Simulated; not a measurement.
# Timings for C4H12N2: r²SCAN and PBE0

C4H12N2 (SMILES CCC(C)(N)N) has 18 atoms, and is taken here as neutral and with spin multiplicity 3, which need not be its ground state. A run at the PBE0/def2-SVPD level (216 basis functions) finished in 91 s, on 2 threads of an AMD EPYC (Zen 3). Every run below took under five minutes.

Neighbour distances: C–N 1.48 Å, C–C 1.53 to 1.55 Å, N–H 1.02 Å, C–H 1.09 to 1.10 Å. Single point, run with an electronic-structure code. Settings: def2-SVPD (216 functions); unrestricted. PBE0 took 91 s on 2 threads of an AMD EPYC (Zen 3). Result: energy −268.45801 hartree.

Another geometry was used too. Neighbour distances: C–N 1.45 to 1.46 Å, C–C 1.52 to 1.55 Å, N–H 1.01 Å, C–H 1.09 Å. Single point, run with an electronic-structure code. Settings: def2-SVP (144 functions); unrestricted; no search from other starts. r²SCAN-D4 took 19 s on 2 threads of an AMD EPYC (Zen 3). Result: energy −268.56237 hartree.

The PBE0/def2-SVPD run was launched with `dft run input.yaml --threads 2 --pin off --max-ram 4350MiB --events-out events.jsonl --progress --plain --runs-dir runs`.

Each time is the wall time of a single run on a host shared with other jobs, which makes it rough. The times of the program are those of a development build of December 2026. Unless noted, its times include a search for a lower state from other starts. The results hold for the settings shown, and need not be converged.
